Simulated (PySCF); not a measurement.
# C5H6Cl2O: results and run times by method

C5H6Cl2O (SMILES O=C1CCC(Cl)(Cl)C1) has 14 atoms, and is taken here as neutral and with spin multiplicity 1. A TDDFT calculation at the PBE0/def2-SVPD level (225 basis functions) needed 39 s in PySCF, on 1 thread of an Arm Neoverse V2. Every run below took under a minute.

Neighbour distances: C–Cl 1.78 to 1.79 Å, C–O 1.20 Å, C–C 1.51 to 1.53 Å, C–H 1.09 Å. TDDFT calculations with polarisability, computed with PySCF 2.14.0 (with in-house routines). Settings: density fitting. Each run used 1 thread of an Arm Neoverse V2.

| Method | Basis | Lowest singlet excitation (eV) | HOMO–LUMO gap (eV) | Wall time | Notes |
| --- | --- | --- | --- | --- | --- |
| LDA | def2-SVP (150 functions) | 4.02 | 3.77 | 14 s | 3 singlets and 2 triplets |
| revPBE | STO-3G (54 functions) | 4.30 | 3.93 | 7.2 s | 3 singlets and 2 triplets |
| PBE0 | def2-SVPD (225 functions) | 4.31 | 6.49 | 39 s | 6 singlets and 2 triplets; also fields on a grid |

No ratio to LDA/def2-SVP is drawn for PBE0/def2-SVPD, since the runs differ in settings.

Each time is the wall time of a single run on a shared host, where other jobs can slow it. The results hold for the settings shown, and need not be converged.
